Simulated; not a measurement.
What r²SCAN and CCSD(T) cost for GeSiH5SCl

GeSiH5SCl (SMILES S[SiH2][GeH2][Cl]) has 9 atoms, and is taken here as neutral and with spin multiplicity 1. A run at the CCSD(T)/def2-SVP level (111 basis functions) needed 8.7 s, on 2 threads of an Intel Xeon Platinum 8259CL (Cascade Lake).

Neighbour distances include: Ge–Cl 2.19 Å, Ge–Si 2.38 Å, Si–S 2.14 Å, Ge–H 1.54 Å. Single points, run with an electronic-structure code. Each one ran with 2 threads of an Intel Xeon Platinum 8259CL (Cascade Lake).

Method   Basis                       Energy (hartree)  Correlation energy (hartree)  Wall time  Notes
MP2      def2-TZVPP (244 functions)  −3225.10316       −0.74960                      7.8 s      24 frozen orbitals
CCSD(T)  def2-SVP (111 functions)    −3224.34940       −0.66235                      8.7 s      24 frozen orbitals

No ratio is drawn from the two times, since the runs differ in settings.

Another geometry was used too. Neighbour distances include: Ge–Cl 2.12 Å, Ge–Si 2.36 Å, Si–S 2.14 Å, Ge–H 1.52 Å. Single point, run with an electronic-structure code. Settings: def2-SVP (111 functions); no search from other starts. r²SCAN-D4 took 2.2 s on 2 threads of an Intel Xeon Platinum 8259CL (Cascade Lake). Result: energy −3227.24960 hartree, HOMO–LUMO gap 5.01 eV.

The CCSD(T)/def2-SVP run was launched with:
    dft run input.yaml --threads 2 --pin off --max-ram 5220MiB --events-out events.jsonl --progress --plain --runs-dir runs

Each time is the wall time of a single run on a shared host, where other jobs can slow it. The program was a development build of December 2026, and later builds may differ in speed. Unless noted, its times include a search for a lower state from other starts. Results belong to these settings; their convergence is not shown here.
